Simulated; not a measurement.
What PBE and PBE0 cost for Mg5H4O7

Mg5H4O7 has 16 atoms, and is taken here as neutral and with spin multiplicity 3, which need not be its ground state. A run at the PBE0-D4/def2-TZVP level (401 basis functions) finished in 21 s, on one NVIDIA H100 GPU and 2 threads of an AMD EPYC 7R13 (Zen 3).

Neighbour distances: Mg–Mg 2.63 to 2.87 Å, Mg–O 1.90 to 2.18 Å, Mg–H 2.15 Å, O–H 0.97 to 1.03 Å. Single points, run with an electronic-structure code. Settings: def2-TZVP (401 functions); unrestricted; no search from other starts; density fitting. Hardware for each run: one NVIDIA H100 GPU and 2 threads of an AMD EPYC 7R13 (Zen 3).

Method   Energy (hartree)  Wall time  Notes
PBE-D4   −1528.95238       12 s       started from an earlier run
PBE0-D4  −1529.00245       21 s

No ratio is drawn from the two times, since the runs differ in settings.

The PBE0-D4 run was launched with:
    dft run in.yaml --threads 2 --pin off --events-out ev --progress --plain --max-ram 32768MiB --backend cuda --devices 0, --max-vram 18GiB

Each time is the wall time of a single run on a shared host, where other jobs can slow it. Other jobs may have used the GPU too. The times of the program are those of a development build of December 2026. The results hold for the settings shown, and need not be converged.
